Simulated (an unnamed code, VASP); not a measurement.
# BeSnS2 at 2 levels of theory: results, times and hardware

The system is a crystal of composition BeSnS2. A relaxation of cell and atoms at the r²SCAN+rVV10 level (4 atoms, 8×8×8 k mesh) finished in 4.3 min in the unnamed code, on 2 threads of an Intel Xeon Platinum 8259CL (Cascade Lake).

Starting cell: 4 atoms, space group R3m, edges of 8.241 Å, angles of 24.8°, 21.61 Å³ per atom. Relaxation of cell and atoms, run with the unnamed code. Settings: plane waves to 500 eV with PAW; an 8×8×8 k mesh; no spin polarisation. r²SCAN+rVV10 took 4.3 min on 2 threads of an Intel Xeon Platinum 8259CL (Cascade Lake). Result: relaxed volume 22.82 Å³/atom, gap 1.22 eV.

Another cell: 8 atoms, edges of 7.929, 7.074 and 15.850 Å, angles of 26.9°, 26.1° and 26.9°, 19.70 Å³ per atom. Single point with forces and stress, run with VASP 6.6.1. Settings: plane waves to 600 eV with PAW (Be, S, Sn_d); a 6×6×4 k mesh; no spin polarisation; PBEsol. Result: no gap, pressure 0.1 GPa, largest force 0.015 eV/Å.

The r²SCAN+rVV10 run was launched with `dft run input.yaml --threads 2 --pin off --max-ram 2211MiB --backend cpu --events-out ev --progress --plain --runs-dir out`.

Times are wall-clock times, each measured once on a host shared with other jobs, which makes it rough. The times of the unnamed code are those of a development build of December 2026. Gaps are read on the k mesh, which can miss the band edges. Results belong to these settings; their convergence is not shown here.
